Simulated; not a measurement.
# ZnSiHOF at 3 levels of theory: results, times and hardware

ZnSiHOF (SMILES O=[Si](F)[ZnH]) has 5 atoms, and is taken here as neutral and with spin multiplicity 1. A run at the CCSD(T)/def2-TZVP level (153 basis functions) took 3.5 min, on 1 thread of an Arm Neoverse N1. Every run below took under five minutes.

Neighbour distances: Zn–Si 2.35 Å, Si–F 1.63 Å, Si–O 1.51 Å, Zn–H 1.53 Å. Single points, computed with an electronic-structure code. Each run used 1 thread of an Arm Neoverse N1.

| Method | Basis | Energy (hartree) | Wall time | Notes |
| --- | --- | --- | --- | --- |
| r²SCAN-D4 | def2-SVP (82 functions) | −2243.99681 | 3.9 s | no search from other starts |
| HF | STO-3G (38 functions) | −2215.19791 | 4.8 s |  |

No ratio is drawn from the two times, since the runs differ in settings.

Another geometry was used too. Neighbour distances: Zn–Si 2.37 Å, Si–F 1.64 Å, Si–O 1.55 Å, Zn–H 1.55 Å. Single point, run with an electronic-structure code. Settings: def2-TZVP (153 functions). CCSD(T) (12 frozen orbitals) took 3.5 min on 1 thread of an Arm Neoverse N1. Result: energy −2242.99249 hartree, correlation energy −1.23011 hartree.

The CCSD(T)/def2-TZVP run was launched with `dft run input.yaml --threads 1 --pin off --max-ram 2610MiB --events-out events.jsonl --progress --plain --runs-dir runs`.

Each time is the wall time of a single run on a shared host, where other jobs can slow it. The times of the program are those of a development build of December 2026. Unless noted, its times include a search for a lower state from other starts. The results hold for the settings shown, and need not be converged.
